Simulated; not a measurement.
# Timings for CH3GeSi: r²SCAN and PBE0

CH3GeSi (SMILES [SiH2+][CH]=[Ge]) has 6 atoms, and is taken here with a charge of +1 and with spin multiplicity 3, which need not be its ground state. A run at the PBE0/def2-TZVPD level (161 basis functions) needed 17 s, on 2 threads of an Arm Neoverse V2. Every run below took under a minute.

Neighbour distances: Ge–C 1.86 Å, Si–C 1.75 Å, Si–H 1.48 Å, C–H 1.10 Å. Single point, run with an electronic-structure code. Settings: def2-TZVPD (161 functions); unrestricted. PBE0 took 17 s on 2 threads of an Arm Neoverse V2. Result: energy −2405.56240 hartree.

Another geometry was used too. Neighbour distances: Ge–C 1.87 Å, Si–C 1.82 Å, Si–H 1.46 Å, C–H 1.10 Å. Single point, computed with an electronic-structure code. Settings: def2-SVP (79 functions); unrestricted; no search from other starts. r²SCAN-D4 took 2.5 s on 2 threads of an Arm Neoverse V2. Result: energy −2405.54443 hartree.

The PBE0/def2-TZVPD run was launched with `dft run input.yaml --threads 2 --pin off --max-ram 4350MiB --events-out events.jsonl --progress --plain --runs-dir runs`.

Each time is the wall time of a single run on a shared host, where other jobs can slow it. The program was a development build of December 2026, and later builds may differ in speed. Unless noted, its times include a search for a lower state from other starts. Results belong to these settings; their convergence is not shown here.
